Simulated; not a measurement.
# Timings for C5H16OSi2: PBE, PBE0 and more

C5H16OSi2 has 24 atoms, and is taken here as neutral and with spin multiplicity 3, which need not be its ground state. A run at the PBE0-D4/def2-TZVP level (356 basis functions) finished in 7.5 s, on one NVIDIA H100 GPU and 2 threads of an AMD EPYC 7R13 (Zen 3). Every run below took under ten seconds.

Neighbour distances: Si–O 1.66 to 1.67 Å, Si–C 1.87 to 1.88 Å, Si–H 1.50 Å, C–H 1.10 Å. Single points, run with an electronic-structure code. Settings: def2-TZVP (356 functions); unrestricted; no search from other starts. Each one ran with one NVIDIA H100 GPU and 2 threads of an AMD EPYC 7R13 (Zen 3).

| Method | Energy (hartree) | Wall time | Notes |
| --- | --- | --- | --- |
| PBE-D4 | −853.75980 | 7.0 s | started from an earlier run |
| r²SCAN-D4 | −854.19496 | 9.0 s | started from an earlier run |
| PBE0-D4 | −853.83372 | 7.5 s |  |

No ratio to PBE-D4 is drawn for r²SCAN-D4 or PBE0-D4, because of different settings or a start from an earlier run.

The PBE0-D4 run was launched with `dft run in.yaml --threads 2 --pin off --events-out ev --progress --plain --max-ram 32768MiB --backend cuda --devices 0, --max-vram 18GiB`.

Times are wall-clock times, each measured once on a shared host, where other jobs can slow it. Other jobs may have used the GPU too. The times of the program are those of a development build of December 2026. The results hold for the settings shown, and need not be converged.
